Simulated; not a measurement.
The cost of calculations on CH3CuOSn

CH3CuOSn (SMILES [CH3][Sn+]1[O][Cu-]1) has 7 atoms, and is taken here as neutral and with spin multiplicity 1. A run at the CCSD(T)/def2-SVP level (100 basis functions) finished in 17 s, on 2 threads of an Arm Neoverse V2. Every run below took under a minute.

Neighbour distances include: Cu–Sn 3.22 Å, Sn–O 1.98 Å, Sn–C 2.24 Å, Cu–O 1.77 Å. Single points, computed with an electronic-structure code. Settings: core potential. Each one ran with 2 threads of an Arm Neoverse V2.

Method   Basis                       Energy (hartree)  Correlation energy (hartree)  Wall time  Notes
MP2      def2-TZVPP (218 functions)  −1968.40179       −1.60266                      6.9 s      11 frozen orbitals
CCSD(T)  def2-SVP (100 functions)    −1967.25188       −0.83683                      17 s       11 frozen orbitals

No cost ratio is given, since the runs differ in settings.

Another geometry was used too. Neighbour distances include: Cu–Sn 3.22 Å, Sn–O 1.96 Å, Sn–C 2.33 Å, Cu–O 1.75 Å. Single point, computed with an electronic-structure code. Settings: def2-SVP (100 functions); no search from other starts; core potential. r²SCAN-D4 took 2.4 s on 2 threads of an Arm Neoverse V2. Result: energy −1969.62118 hartree.

The CCSD(T)/def2-SVP run was launched with:
    dft run input.yaml --threads 2 --pin off --max-ram 4350MiB --events-out events.jsonl --progress --plain --runs-dir runs

Each time is the wall time of a single run on a shared host, where other jobs can slow it. The times of the program are those of a development build of December 2026. Unless noted, its times include a search for a lower state from other starts. The results hold for the settings shown, and need not be converged.
